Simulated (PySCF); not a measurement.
# How long does PBE0 take for C4H5NO?

C4H5NO (SMILES [H]N=C(C=C)C=O) has 11 atoms, and is taken here as neutral and with spin multiplicity 1. An NMR calculation at the PBE0/pcSseg-1 level (127 basis functions) finished in 13 s in PySCF, on 1 thread of an Arm Neoverse V1. Every run below took under a minute.

Neighbour distances include: C–O 1.20 Å, C–N 1.27 Å, C–C 1.33 to 1.51 Å, N–H 1.02 Å. TDDFT calculation with polarisability and fields on a grid, computed with PySCF 2.14.0 (with in-house routines). Settings: def2-SVPD (163 functions); density fitting. ωB97X-D (8 singlets and 3 triplets) took 37 s on 1 thread of an Arm Neoverse N1. Result: lowest singlet excitation 3.20 eV, HOMO–LUMO gap 8.61 eV.

The geometry is the same as above. NMR calculation with field gradients and a triplet excitation, run with PySCF 2.14.0 (with in-house routines). Settings: pcSseg-1 (127 functions); density fitting. PBE0 took 13 s on 1 thread of an Arm Neoverse V1. Result: mean C shielding 29.2 ppm, mean H shielding 23.15 ppm, HOMO–LUMO gap 4.94 eV.

Times are wall-clock times, each measured once on a shared host, where other jobs can slow it. The results hold for the settings shown, and need not be converged.
